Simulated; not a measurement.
# Ga64SiAs63: results and run times by method

The system is a supercell of composition Ga64SiAs63. A run at the r²SCAN level (128 atoms, 1×1×1 shifted k mesh) needed 30 s, on one NVIDIA GB200 GPU and 8 threads of an Arm Neoverse V2. Every run below took under a minute.

Cell: 128 atoms, edges of 16.009 Å, angles of 60°, 22.67 Å³ per atom. Single point with forces, populations and analysis of states, computed with an electronic-structure code. Settings: plane waves to 500 eV with PAW; a 1×1×1 shifted k mesh; spin-polarised; symmetry off. r²SCAN took 30 s on one NVIDIA GB200 GPU and 8 threads of an Arm Neoverse V2. Result: no gap, largest force 0.046 eV/Å, net moment 0.42 μB.

Starting cell: 128 atoms, edges of 16.009 Å, angles of 60°, 22.67 Å³ per atom. Its atoms' positions may differ from those above. Relaxation of the atoms, run with an electronic-structure code. Further output: populations. Settings: plane waves to 420 eV with PAW; a 1×1×1 shifted k mesh; spin-polarised; symmetry off. PBEsol took 18 s on one NVIDIA GB200 GPU and 8 threads of an Arm Neoverse V2. Result: no gap.

The r²SCAN run was launched with `dft run in.yaml --threads 8 --pin off --max-ram 118750MiB --runs-dir r --events-out ev --progress --plain --backend cuda --devices 0, --max-vram 170GiB`.

Each time is the wall time of a single run on a host shared with other jobs, which makes it rough. Other jobs may have used the GPU too. The times of the program are those of a development build of December 2026. With spin, its times can include a search for a lower state. The 1×1×1 mesh is coarse, and a denser one would cost more. Some runs may not have reached the lowest state. The results hold for the settings shown, and need not be converged.
